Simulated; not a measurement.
# The cost of calculations on BP2H3

BP2H3 (SMILES [BH-]1=P[PH2+]1) has 6 atoms, and is taken here as neutral and with spin multiplicity 3, which need not be its ground state. A run at the PBE0/def2-TZVPD level (150 basis functions) needed 13 s, on 1 thread of an Arm Neoverse V2. Every run below took under a minute.

Neighbour distances: P–P 2.16 Å, B–P 1.81 to 1.89 Å, P–H 1.43 Å, B–H 1.20 Å. Single point, computed with an electronic-structure code. Settings: def2-TZVPD (150 functions); unrestricted. PBE0 took 13 s on 1 thread of an Arm Neoverse V2. Result: energy −708.94938 hartree.

Another geometry was used too. Neighbour distances: P–P 2.16 Å, B–P 1.75 to 1.94 Å, P–H 1.39 Å, B–H 1.16 Å. Single point, computed with an electronic-structure code. Settings: def2-SVP (65 functions); unrestricted; no search from other starts. r²SCAN-D4 took 3.6 s on 1 thread of an Arm Neoverse V2. Result: energy −708.90532 hartree.

The PBE0/def2-TZVPD run was launched with `dft run input.yaml --threads 1 --pin off --max-ram 2610MiB --events-out events.jsonl --progress --plain --runs-dir runs`.

Times are wall-clock times, each measured once on a shared host, where other jobs can slow it. The program was a development build of December 2026, and later builds may differ in speed. Unless noted, its times include a search for a lower state from other starts. Results belong to these settings; their convergence is not shown here.
